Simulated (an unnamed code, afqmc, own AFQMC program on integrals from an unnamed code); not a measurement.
# AlNH: results and run times by method

AlNH has 3 atoms, and is taken here as neutral and with spin multiplicity 2. A run at the AFQMC/HF/cc-pVTZ level (78 basis functions) finished in afqmc, on one NVIDIA H100 GPU and 2 threads of an AMD EPYC 7R13 (Zen 3), building on an earlier run.

Neighbour distances: Al–N 1.74 Å, N–H 1.02 Å. The geometry need not be a minimum. Single points, computed with the unnamed code.

| Method | Basis | Energy (hartree) | Correlation energy (hartree) | Wall time | Hardware | Notes |
| --- | --- | --- | --- | --- | --- | --- |
| PBE | 6-31G (24 functions) | −297.46961 | – | 1.2 s | 1 thread, Arm Neoverse V1 | unrestricted |
| revPBE | 6-31G (24 functions) | −297.60543 | – | 1.2 s | 1 thread, Arm Neoverse V1 | unrestricted |
| r²SCAN | 6-31G (24 functions) | −297.60929 | – | 3.7 s | 1 thread, Arm Neoverse V1 | unrestricted |
| HF | 6-31G (24 functions) | −296.85128 | – | 0.45 s | 1 thread, Arm Neoverse V1 | unrestricted |
| HSE06 | 6-31G (24 functions) | −297.47717 | – | 1.2 s | 1 thread, Arm Neoverse V1 | unrestricted |
| PBE0 | 6-31G (24 functions) | −297.48552 | – | 0.93 s | 1 thread, Arm Neoverse V1 | unrestricted |
| ωB97M-V | 6-31G (24 functions) | −297.62977 | – | 7.5 s | 1 thread, Arm Neoverse V1 | unrestricted |
| B2PLYP | 6-31G (24 functions) | −297.46889 | – | 2.0 s | 1 thread, Arm Neoverse V1 | 6 frozen orbitals; unrestricted |
| MP2 | cc-pVDZ (37 functions) | −297.07669 | −0.17560 | 1.7 s | 1 thread, Arm Neoverse V1 | 6 frozen orbitals; unrestricted; also forces |
| RPA@PBE | 6-31G (24 functions) | −297.06211 | −0.25366 | 1.8 s | 1 thread, Arm Neoverse V1 | 6 frozen orbitals; unrestricted |
| SC-NEVPT2(3,9) | 6-31G (24 functions) | −296.97421 | – | 4.0 s | 1 thread, Arm Neoverse V1 | frozen core; restricted open-shell |
| CCSD(T) | 6-31G (24 functions) | −296.99643 | −0.14515 | 2.5 s | 1 thread, Arm Neoverse V1 | 6 frozen orbitals; unrestricted |
| CCSDT | 6-31G (24 functions) | −296.99833 | −0.14704 | 19 s | 1 thread, Arm Neoverse N1 | 6 frozen orbitals; unrestricted; also forces |
| CCSDT(Q) | 6-31G (24 functions) | −296.99939 | −0.14811 | 6.0 s | 1 thread, Arm Neoverse V1 | 6 frozen orbitals; unrestricted |
| CCSDTQ | 6-31G (24 functions) | −296.99907 | −0.14779 | 77 s | 1 thread, Arm Neoverse N1 | 6 frozen orbitals; unrestricted |
| full CI | 6-31G (24 functions) | −296.99912 | – | 5.3 min | 1 thread, Arm Neoverse V1 | 6 frozen orbitals; restricted open-shell |
| full CI | 6-31G (24 functions) | −296.99912 | – | 11 s | 1 × NVIDIA H100 + 2 threads, AMD EPYC 7R13 (Zen 3) | 6 frozen orbitals; restricted open-shell |

No ratio to PBE/6-31G is drawn for the higher levels, because of different hardware or settings or searches for a lower state. ⟨S²⟩ of the unrestricted determinant reaches 0.93, against 0.75 for a pure spin state. CCSDTQ/6-31G lies 2.64 millihartree below CCSD(T)/6-31G. The T1 diagnostic reaches 0.098, so coupled cluster is less dependable here than usual.

The geometry is the same as above. Single points, computed with afqmc (an in-house AFQMC program). Settings: unrestricted; 9 correlated electrons; integrals made beforehand.

| Method | Basis | Energy (hartree) | Hardware | Notes |
| --- | --- | --- | --- | --- |
| AFQMC/HF | cc-pVDZ (37 functions) | −297.12125 | 1 thread, Arm Neoverse V2 | phaseless, with the HF trial state; statistical error 2.12 millihartree |
| AFQMC/HF | cc-pVTZ (78 functions) | −297.19514 | 1 × NVIDIA H100 + 2 threads, AMD EPYC 7R13 (Zen 3) | phaseless, with the HF trial state; statistical error 0.87 millihartree |

The AFQMC/HF/cc-pVTZ run was launched with `afqmc ham --method phaseless --trial hf --walkers 1400 --populations 20 --least-time 40 --time-step 0.005 --steps-per-block 20 --equilibration-blocks 112 --max-blocks 4000 --target-error 0.0009000000000000001 --factor-cut 1e-05 --start spin_pure --seed 2179 --taylor-order 6`.

Each time is the wall time of a single run on a host shared with other jobs, which makes it rough. Other jobs may have used the GPU too. The unnamed code was a development build of December 2026, and later builds may differ in speed. Unless noted, its times include a search for a lower state from other starts. The results hold for the settings shown, and need not be converged.
